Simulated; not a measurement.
# C3H5ClS: results and run times by method

C3H5ClS (SMILES C=C(Cl)SC) has 10 atoms, and is taken here as neutral and with spin multiplicity 1. A run at the CCSD(T)/def2-TZVPP level (247 basis functions) took 1.8 min, on 4 threads of an AMD EPYC 9R14 (Zen 4).

Neighbour distances: C–Cl 1.74 Å, C–S 1.75 to 1.80 Å, C–C 1.33 Å, C–H 1.08 to 1.09 Å. Single points, computed with an electronic-structure code. Each run used 4 threads of an AMD EPYC 9R14 (Zen 4).

| Method | Basis | Energy (hartree) | Correlation energy (hartree) | HOMO–LUMO gap (eV) | Dipole (D) | Wall time | Notes |
| --- | --- | --- | --- | --- | --- | --- | --- |
| LDA | def2-TZVPP (247 functions) | −971.81052 | – | 3.93 | – | 1.1 s |  |
| revPBE-D4 | def2-TZVPP (247 functions) | −975.60550 | – | 4.05 | – | 1.5 s |  |
| B97M-V | def2-TZVPP (247 functions) | −975.54835 | – | 4.54 | – | 5.5 s |  |
| r²SCAN-D4 | def2-TZVPP (247 functions) | −975.63773 | – | 4.40 | 1.21 | 3.2 s | also forces |
| HSE06-D4 | def2-TZVPP (247 functions) | −975.31585 | – | 5.32 | – | 6.5 s |  |
| PBE0-D4 | def2-TZVPP (247 functions) | −975.33837 | – | 6.09 | – | 4.3 s |  |
| r²SCAN0-D4 | def2-TZVPP (247 functions) | −975.61663 | – | 6.33 | – | 7.5 s |  |
| PBE-QIDH | def2-TZVPP (247 functions) | −975.14175 | – | – | – | 3.9 s | 13 frozen orbitals |
| MP2 | def2-QZVPP (461 functions) | −974.54359 | −0.93296 | – | – | 14 s | 13 frozen orbitals |
| RPA@PBE | def2-TZVPP (247 functions) | −974.95384 | −1.42980 | – | – | 3.5 s | 13 frozen orbitals |
| CCSD(T) | def2-TZVPP (247 functions) | −974.54164 | −0.96034 | – | – | 1.8 min | 13 frozen orbitals |

On like hardware and at like settings, PBE-QIDH/def2-TZVPP took about 3.7 times as long as LDA/def2-TZVPP, RPA@PBE/def2-TZVPP about 3.3 times and CCSD(T)/def2-TZVPP about 100 times. No ratio to LDA/def2-TZVPP is drawn for r²SCAN-D4/def2-TZVPP or MP2/def2-QZVPP, since the runs differ in settings.

The CCSD(T)/def2-TZVPP run was launched with `dft run in.yaml --threads 4 --pin off --events-out ev --progress --plain --max-ram 10444MiB`.

Each time is the wall time of a single run on a shared host, where other jobs can slow it. The times of the program are those of a development build of December 2026. Unless noted, its times include a search for a lower state from other starts. The results hold for the settings shown, and need not be converged.
